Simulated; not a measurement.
# The cost of calculations on TaNH3O2Cl

TaNH3O2Cl (SMILES [NH]=[Ta]([OH])([OH])[Cl]) has 8 atoms, and is taken here as neutral and with spin multiplicity 3, which need not be its ground state. A run at the CCSD(T)/def2-SVP level (107 basis functions) needed 2.8 min, on 2 threads of an AMD EPYC (Zen 3). Every run below took under five minutes.

Neighbour distances include: Ta–Cl 2.36 Å, Ta–O 1.90 Å, Ta–N 1.98 Å, O–H 0.96 Å. Single points, run with an electronic-structure code. Settings: unrestricted; core potential. Each one ran with 2 threads of an AMD EPYC (Zen 3).
- MP2 (def2-TZVPP, 233 functions; 8 frozen orbitals): 49 s; energy −723.28874 hartree, correlation energy −1.21865 hartree
- CCSD(T) (def2-SVP, 107 functions; 8 frozen orbitals): 2.8 min; energy −722.58761 hartree, correlation energy −0.95817 hartree

No cost ratio is given, since the runs differ in settings.

Another geometry was used too. Neighbour distances include: Ta–Cl 2.34 Å, Ta–O 1.91 Å, Ta–N 1.77 Å, O–H 0.96 Å. Single point, computed with an electronic-structure code. Settings: def2-TZVPD (233 functions); unrestricted; core potential. PBE0 took 4.0 min on 2 threads of an AMD EPYC (Zen 3). Result: energy −723.99656 hartree.

The CCSD(T)/def2-SVP run was launched with `dft run input.yaml --threads 2 --pin off --max-ram 4350MiB --events-out events.jsonl --progress --plain --runs-dir runs`.

Times are wall-clock times, each measured once on a host shared with other jobs, which makes it rough. The times of the program are those of a development build of December 2026. Unless noted, its times include a search for a lower state from other starts. Results belong to these settings; their convergence is not shown here.
